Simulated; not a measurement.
The cost of calculations on Ca2Si2

Ca2Si2 has 4 atoms, and is taken here with a charge of +1 and with spin multiplicity 2. A run at the CCSD(T)/def2-TZVPP level (156 basis functions) needed 31 s, on 4 threads of an Arm Neoverse V1, building on an earlier run. Every run below took under a minute.

Neighbour distances: Ca–Si 2.74 Å, Si–Si 2.24 Å. Single points, run with an electronic-structure code. Settings: unrestricted; no search from other starts. Hardware for each run: 4 threads of an Arm Neoverse V1.

Method      Basis                       Energy (hartree)  Correlation energy (hartree)  Wall time  Notes
BLYP-D4     def2-TZVP (146 functions)   −1933.97743       –                             4.2 s      started from an earlier run
PBE-D4      def2-TZVP (146 functions)   −1933.23372       –                             3.3 s      started from an earlier run
B97M-V      def2-TZVP (146 functions)   −1933.46583       –                             13 s       started from an earlier run
r²SCAN-D4   def2-TZVP (146 functions)   −1933.83266       –                             8.5 s      started from an earlier run
HF          6-31G (80 functions)        −1931.01060       –                             1.6 s
B3LYP-D4    6-31G (80 functions)        −1933.87708       –                             2.5 s
r²SCAN0-D4  def2-TZVP (146 functions)   −1933.81472       –                             9.5 s      started from an earlier run
r²SCANh-D4  def2-TZVP (146 functions)   −1933.82490       –                             11 s       started from an earlier run
B2PLYP      def2-TZVP (146 functions)   −1933.40190       –                             7.5 s      20 frozen orbitals; started from an earlier run
MP2         def2-TZVP (146 functions)   −1931.78012       −0.60921                      5.5 s      20 frozen orbitals; started from an earlier run
RPA@PBE     def2-TZVP (146 functions)   −1932.10737       −1.00249                      4.8 s      20 frozen orbitals; started from an earlier run
CCSD(T)     def2-TZVPP (156 functions)  −1931.85884       −0.68787                      31 s       20 frozen orbitals; started from an earlier run

At the same numerical settings on the same kind of machine, B3LYP-D4/6-31G took about 1.5 times as long as HF/6-31G. No ratio to HF/6-31G is drawn for the other higher levels, since the runs differ in settings. ⟨S²⟩ of the unrestricted determinant reaches 0.92, against 0.75 for a pure spin state.

The CCSD(T)/def2-TZVPP run was launched with:
    dft run in.yaml --threads 4 --pin off --events-out ev --progress --plain --max-ram 3916MiB

Each time is the wall time of a single run on a host shared with other jobs, which makes it rough. The program was a development build of December 2026, and later builds may differ in speed. The results hold for the settings shown, and need not be converged.
